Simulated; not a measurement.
# CHClF2Si: results and run times by method

CHClF2Si (SMILES F[Si](F)=CCl) has 6 atoms, and is taken here as neutral and with spin multiplicity 3, which need not be its ground state. A run at the PBE0/def2-TZVPD level (215 basis functions) finished in 20 s, on 1 thread of an Arm Neoverse V2.

Neighbour distances: C–Cl 1.73 Å, Si–F 1.60 Å, Si–C 1.69 Å, C–H 1.09 Å. Single point, computed with an electronic-structure code. Settings: def2-TZVPD (215 functions); unrestricted. PBE0 took 20 s on 1 thread of an Arm Neoverse V2. Result: energy −987.66000 hartree.

Another geometry was used too. Neighbour distances: C–Cl 1.76 Å, Si–F 1.58 to 1.59 Å, Si–C 1.76 Å, C–H 1.08 Å. Single point, run with an electronic-structure code. Settings: def2-SVP (83 functions); unrestricted; no search from other starts. r²SCAN-D4 took 3.9 s on 1 thread of an Arm Neoverse V2. Result: energy −987.45337 hartree.

The PBE0/def2-TZVPD run was launched with `dft run input.yaml --threads 1 --pin off --max-ram 2610MiB --events-out events.jsonl --progress --plain --runs-dir runs`.

Times are wall-clock times, each measured once on a host shared with other jobs, which makes it rough. The times of the program are those of a development build of December 2026. Unless noted, its times include a search for a lower state from other starts. The results hold for the settings shown, and need not be converged.
